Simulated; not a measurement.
# What PBE and CCSD(T) cost for CH5BN

CH5BN has 8 atoms, and is taken here with a charge of −1 and with spin multiplicity 1. A run at the CCSD(T)/def2-TZVPPD level (196 basis functions) took 49 s, on 2 threads of an Arm Neoverse V1. Every run below took under a minute.

Neighbour distances include: B–N 1.33 Å, B–C 1.44 Å, N–H 1.01 Å, C–H 1.09 Å. No bond of normal length joins CH3BN and H2, which come within 2.25 Å. Single points, computed with an electronic-structure code. Settings: def2-TZVPPD (196 functions). Each one ran with 2 threads of an Arm Neoverse V1.

| Method | Energy (hartree) | Correlation energy (hartree) | HOMO–LUMO gap (eV) | Wall time | Notes |
| --- | --- | --- | --- | --- | --- |
| PBE-D4 | −120.58340 | – | – | 2.0 s |  |
| r²SCAN-D4 | −120.67036 | – | – | 3.6 s |  |
| B3LYP-D4 | −120.77165 | – | – | 2.7 s |  |
| PBE0-D4 | −120.59192 | – | 3.73 | 2.3 s |  |
| ωB97M-V | −120.68244 | – | – | 8.5 s |  |
| CCSD(T) | −120.47941 | −0.57013 | – | 49 s | 3 frozen orbitals |

At the same numerical settings on the same kind of machine, r²SCAN-D4 took about 1.8 times as long as PBE-D4, ωB97M-V about 4.3 times and CCSD(T) about 25 times. The highest filled level lies above zero in at least one run, where the extra charge is then held only by the finite basis.

The CCSD(T) run was launched with `dft run in.yaml --threads 2 --pin off --events-out ev --progress --plain --max-ram 4352MiB`.

Each time is the wall time of a single run on a host shared with other jobs, which makes it rough. The times of the program are those of a development build of December 2026. Unless noted, its times include a search for a lower state from other starts. The results hold for the settings shown, and need not be converged.
